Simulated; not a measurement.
# Timings for BH2OCl: PBE, MP2 and more

BH2OCl has 5 atoms, and is taken here with a charge of +1 and with spin multiplicity 2. A run at the MP2/def2-TZVPP level (132 basis functions) took 4.2 s, on 1 thread of an Arm Neoverse V2. Every run below took under a minute.

Neighbour distances: B–Cl 1.74 Å, B–O 1.28 Å, O–H 0.97 Å, B–H 1.31 Å. Single points, run with an electronic-structure code. Settings: def2-TZVPP (132 functions); unrestricted. Each run used 1 thread of an Arm Neoverse V2.

| Method | Energy (hartree) | Correlation energy (hartree) | Wall time | Notes |
| --- | --- | --- | --- | --- |
| PBE | −560.90711 | – | 4.2 s |  |
| r²SCAN | −561.12865 | – | 6.6 s |  |
| HF | −559.96184 | – | 4.5 s |  |
| B3LYP | −561.23017 | – | 3.6 s |  |
| PBE0-D4 | −560.94278 | – | 3.6 s |  |
| ωB97M-V | −561.14516 | – | 13 s |  |
| MP2 | −560.46634 | −0.50450 | 4.2 s | 7 frozen orbitals |

No ratio to PBE is drawn for the higher levels, because of searches for a lower state.

The MP2 run was launched with `dft run molecule.yaml --threads 1 --pin off --max-ram 3480MiB --events-out events.jsonl --progress --plain --runs-dir runs`.

Times are wall-clock times, each measured once on a host shared with other jobs, which makes it rough. The program was a development build of December 2026, and later builds may differ in speed. Unless noted, its times include a search for a lower state from other starts. The results hold for the settings shown, and need not be converged.
